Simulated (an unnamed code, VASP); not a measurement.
# Timings for Rh2Bi: r²SCAN

The system is a crystal of composition Rh2Bi. A run at the r²SCAN level (3 atoms, 5×5×5 k mesh) took 1.7 s in the unnamed code, on 1 thread of an Intel Xeon 6975P-C (Granite Rapids).

Starting cell: 3 atoms, space group Fm-3m, edges of 4.393 Å, angles of 60°, 19.99 Å³ per atom. Relaxation of cell and atoms, run with VASP 6.6.1. Settings: plane waves to 500 eV with PAW (Bi_d, Rh_pv); a 14×14×14 k mesh; no spin polarisation; PBE. Result: relaxed volume 20.01 Å³/atom, no gap.

Another cell: 3 atoms, space group Fm-3m, edges of 4.330 Å, angles of 60°, 19.13 Å³ per atom. Single point with forces and stress, computed with the unnamed code. Settings: plane waves to 500 eV with PAW; a 5×5×5 k mesh; no spin polarisation. r²SCAN took 1.7 s on 1 thread of an Intel Xeon 6975P-C (Granite Rapids). Result: no gap, pressure 2.8 GPa.

The r²SCAN run was launched with `dft run input.yaml --threads 1 --pin off --max-ram 2560MiB --backend cpu --events-out ev --progress --plain --runs-dir out`.

Each time is the wall time of a single run on a host shared with other jobs, which makes it rough. The times of the unnamed code are those of a development build of December 2026. Results belong to these settings; their convergence is not shown here.
